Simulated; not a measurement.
# How long does CCSD(T) take for CH6AlNSi?

CH6AlNSi (SMILES [AlH2][N]1C[SiH2]1) has 10 atoms, and is taken here as neutral and with spin multiplicity 1. A run at the CCSD(T)/def2-TZVPP level (230 basis functions) finished in 42 s, on 2 threads of an Intel Xeon 6975P-C (Granite Rapids). Every run below took under a minute.

Neighbour distances include: Si–N 1.71 Å, Al–N 1.76 Å, Si–C 1.83 Å, C–N 1.49 Å. Single points, computed with an electronic-structure code. Hardware for each run: 2 threads of an Intel Xeon 6975P-C (Granite Rapids).

| Method | Basis | Energy (hartree) | Correlation energy (hartree) | HOMO–LUMO gap (eV) | Dipole (D) | Wall time | Notes |
| --- | --- | --- | --- | --- | --- | --- | --- |
| LDA | def2-TZVPP (230 functions) | −625.36633 | – | 4.28 | – | 1.4 s |  |
| revPBE-D4 | def2-TZVPP (230 functions) | −628.30461 | – | 4.38 | – | 2.0 s |  |
| B97M-V | def2-TZVPP (230 functions) | −628.29502 | – | 4.78 | – | 6.5 s |  |
| r²SCAN-D4 | def2-TZVPP (230 functions) | −628.31840 | – | 4.93 | 1.09 | 4.3 s | also forces |
| HSE06-D4 | def2-TZVPP (230 functions) | −628.06065 | – | 5.58 | – | 3.0 s |  |
| PBE0-D4 | def2-TZVPP (230 functions) | −628.07928 | – | 6.35 | – | 2.5 s |  |
| r²SCANh-D4 | def2-TZVPP (230 functions) | −628.31014 | – | 5.65 | – | 4.4 s |  |
| PBE-QIDH | def2-TZVPP (230 functions) | −627.88656 | – | – | – | 5.0 s | 12 frozen orbitals |
| MP2 | def2-QZVPP (434 functions) | −627.34154 | −0.61748 | – | – | 21 s | 12 frozen orbitals |
| RPA@PBE | def2-TZVPP (230 functions) | −627.65989 | −1.00959 | – | – | 5.5 s | 12 frozen orbitals |
| CCSD(T) | def2-TZVPP (230 functions) | −627.34696 | −0.64424 | – | – | 42 s | 12 frozen orbitals |

At the same numerical settings on the same kind of machine, PBE-QIDH/def2-TZVPP took about 3.5 times as long as LDA/def2-TZVPP, RPA@PBE/def2-TZVPP about 3.9 times and CCSD(T)/def2-TZVPP about 30 times. No ratio to LDA/def2-TZVPP is drawn for r²SCAN-D4/def2-TZVPP or MP2/def2-QZVPP, since the runs differ in settings.

The CCSD(T)/def2-TZVPP run was launched with `dft run in.yaml --threads 2 --pin off --events-out ev --progress --plain --max-ram 4352MiB`.

Each time is the wall time of a single run on a host shared with other jobs, which makes it rough. The times of the program are those of a development build of December 2026. Unless noted, its times include a search for a lower state from other starts. Results belong to these settings; their convergence is not shown here.
